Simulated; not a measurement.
# What HF and r²SCAN cost for AlN2HSeF

AlN2HSeF (SMILES [F][Al-]1([Se])[N]=[NH+]1) has 6 atoms, and is taken here as neutral and with spin multiplicity 2. A run at the r²SCAN-D4/def2-SVP level (97 basis functions) needed 5.1 s, on 2 threads of an Arm Neoverse V1. Every run below took under ten seconds.

Neighbour distances include: Al–Se 2.23 Å, Al–F 1.65 Å, Al–N 1.95 to 2.04 Å, N–N 1.22 Å. Single points, computed with an electronic-structure code. Settings: unrestricted. Each run used 2 threads of an Arm Neoverse V1.

| Method | Basis | Energy (hartree) | Wall time | Notes |
| --- | --- | --- | --- | --- |
| r²SCAN-D4 | def2-SVP (97 functions) | −2853.31933 | 5.1 s | no search from other starts |
| HF | STO-3G (43 functions) | −2818.71248 | 3.0 s |  |

No ratio is drawn from the two times, since the runs differ in settings.

The r²SCAN-D4/def2-SVP run was launched with `dft run input.yaml --threads 2 --pin off --max-ram 4350MiB --events-out events.jsonl --progress --plain --runs-dir runs`.

Each time is the wall time of a single run on a shared host, where other jobs can slow it. The times of the program are those of a development build of December 2026. Unless noted, its times include a search for a lower state from other starts. The results hold for the settings shown, and need not be converged.
